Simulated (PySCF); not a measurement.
# What KT3 and B97-2 cost for C4H3F3Si

C4H3F3Si (SMILES C=C(F)C#C[SiH](F)F) has 11 atoms, and is taken here as neutral and with spin multiplicity 1. An NMR calculation at the B97-2/pcSseg-1 level (158 basis functions) finished in 22 s in PySCF, on 1 thread of an Arm Neoverse N1. Every run below took under a minute.

Neighbour distances include: Si–F 1.61 Å, Si–C 1.81 Å, C–F 1.33 Å, C–C 1.22 to 1.43 Å. NMR calculations, run with PySCF 2.14.0 (with in-house routines). Settings: pcSseg-1 (158 functions); density fitting. Each run used 1 thread of an Arm Neoverse N1.

| Method | Mean C shielding (ppm) | Mean H shielding (ppm) | HOMO–LUMO gap (eV) | Wall time |
| --- | --- | --- | --- | --- |
| KT3 | 76.5 | 26.24 | 3.94 | 35 s |
| OPBE | 74.8 | 25.95 | 3.96 | 33 s |
| B97-2 | 70.2 | 26.15 | 5.58 | 22 s |
| CAM-B3LYP | 64.2 | 26.08 | 8.22 | 32 s |
| LC-ωPBE | 68.4 | 25.98 | 10.63 | 38 s |

On like hardware and at like settings, LC-ωPBE took about 1.1 times as long as KT3.

Times are wall-clock times, each measured once on a host shared with other jobs, which makes it rough. The results hold for the settings shown, and need not be converged.
